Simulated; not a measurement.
# C2H5GaO at 2 levels of theory: results, times and hardware

C2H5GaO has 9 atoms, and is taken here as neutral and with spin multiplicity 1. A geometry optimisation at the PBE0-D4/def2-TZVP level (171 basis functions) needed 1.7 min, on 2 threads of an Arm Neoverse V2. Every run below took under five minutes.

Neighbour distances at the start include: Ga–O 2.09 Å, Ga–C 1.98 Å, C–O 1.40 to 1.49 Å, C–C 1.46 Å. Geometry optimisations, run with an electronic-structure code.

| Method | Basis | Energy (hartree) | Dipole (D) | Wall time | Hardware |
| --- | --- | --- | --- | --- | --- |
| revPBE-D4 | def2-SVP (99 functions) | −2078.69236 | 1.84 | 40 s | 2 threads, Arm Neoverse N1 |
| PBE0-D4 | def2-TZVP (171 functions) | −2078.85584 | 1.65 | 1.7 min | 2 threads, Arm Neoverse V2 |

No cost ratio is given, since the runs differ in hardware and settings.

The PBE0-D4/def2-TZVP run was launched with `dft run in.yaml --threads 2 --pin off --events-out ev --progress --plain --max-ram 4352MiB`.

Times are wall-clock times, each measured once on a host shared with other jobs, which makes it rough. The times of the program are those of a development build of December 2026. Unless noted, its times include a search for a lower state from other starts. The results hold for the settings shown, and need not be converged.
